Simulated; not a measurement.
# How long does B3LYP take for CHFSi?

CHFSi has 4 atoms, and is taken here as neutral and with spin multiplicity 1. A run at the B3LYP-D4/def2-TZVPP level (118 basis functions) took 1.9 s, on 2 threads of an Arm Neoverse V1. Every run below took under a minute.

Neighbour distances: Si–C 1.72 Å, F–H 0.93 Å. No bond of normal length joins CSi and HF, which come within 2.27 Å. Single points, run with an electronic-structure code. Settings: def2-TZVPP (118 functions). Each run used 2 threads of an Arm Neoverse V1.
- PBE-D4: 1.8 s; energy −427.56253 hartree
- r²SCAN-D4: 4.0 s; energy −427.74660 hartree
- B3LYP-D4: 1.9 s; energy −427.87145 hartree
- PBE0-D4: 1.9 s; energy −427.57330 hartree, HOMO–LUMO gap 1.94 eV
- ωB97M-V: 11 s; energy −427.79010 hartree

With matching settings and hardware, r²SCAN-D4 took about 2.2 times as long as PBE-D4, and ωB97M-V about 6.1 times.

The B3LYP-D4 run was launched with `dft run in.yaml --threads 2 --pin off --events-out ev --progress --plain --max-ram 4352MiB`.

Times are wall-clock times, each measured once on a host shared with other jobs, which makes it rough. The times of the program are those of a development build of December 2026. Unless noted, its times include a search for a lower state from other starts. The results hold for the settings shown, and need not be converged.
